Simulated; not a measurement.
# Timings for C2H8AgBr2N2: PBE, PBE0 and more

C2H8AgBr2N2 has 15 atoms, and is taken here with a charge of +1 and with spin multiplicity 1. A run at the PBE0-D4/def2-TZVP level (308 basis functions) finished in 7.5 s, on 6 threads of an Intel Xeon at 2.7 GHz. Every run below took under ten seconds.

Neighbour distances include: Ag–Br 2.51 Å, Ag–N 2.32 Å, C–N 1.47 Å, C–C 1.53 Å. Single points, run with an electronic-structure code. Settings: def2-TZVP (308 functions); no search from other starts; core potential. Hardware for each run: 6 threads of an Intel Xeon at 2.7 GHz.
- PBE-D4 (started from an earlier run): 3.5 s; energy −5484.73005 hartree, HOMO–LUMO gap 0.45 eV
- revPBE-D4 (started from an earlier run): 3.4 s; energy −5485.31401 hartree, HOMO–LUMO gap 0.46 eV
- PBE0-D4: 7.5 s; energy −5484.88218 hartree, HOMO–LUMO gap 2.17 eV

No ratio to PBE-D4 is drawn for PBE0-D4, since the runs differ in settings.

The PBE0-D4 run was launched with `dft run in.yaml --threads 6 --pin off --events-out ev --progress --plain --max-ram 7833MiB`.

Times are wall-clock times, each measured once on a host shared with other jobs, which makes it rough. The times of the program are those of a development build of December 2026. The results hold for the settings shown, and need not be converged.
